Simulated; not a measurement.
The cost of calculations on W3

W3 has 3 atoms, and is taken here with a charge of +1 and with spin multiplicity 4, which need not be its ground state. A run at the CCSD(T)/def2-TZVP level (120 basis functions) needed 38 s, on 4 threads of an Arm Neoverse V2, building on an earlier run. Every run below took under a minute.

Neighbour distances: W–W 2.27 to 2.59 Å. Single points, computed with an electronic-structure code. Settings: def2-TZVP (120 functions); unrestricted; no search from other starts; core potential; started from an earlier run. Each run used 4 threads of an Arm Neoverse V2.

Method     Energy (hartree)  Correlation energy (hartree)  Wall time  Notes
LDA        −200.55329        –                             1.4 s
PBE-D4     −201.01433        –                             2.5 s
r²SCAN-D4  −200.97098        –                             6.0 s
B3LYP-D4   −200.91849        –                             4.5 s
LC-ωPBE    −200.80121        –                             8.0 s
ωB97X-V    −200.65987        –                             31 s
RPA@PBE    −200.14920        −1.53732                      4.1 s      no frozen orbitals
CCSD(T)    −199.82244        −1.04146                      38 s       no frozen orbitals

No ratio to PBE-D4 is drawn for the higher levels, because of different settings or a start from an earlier run. ⟨S²⟩ of the unrestricted determinant reaches 6.93, against 3.75 for a pure spin state. The T1 diagnostic reaches 0.087, so coupled cluster is less dependable here than usual.

The CCSD(T) run was launched with:
    dft run in.yaml --threads 4 --pin off --events-out ev --progress --plain --max-ram 3916MiB

Times are wall-clock times, each measured once on a shared host, where other jobs can slow it. The program was a development build of December 2026, and later builds may differ in speed. The results hold for the settings shown, and need not be converged.
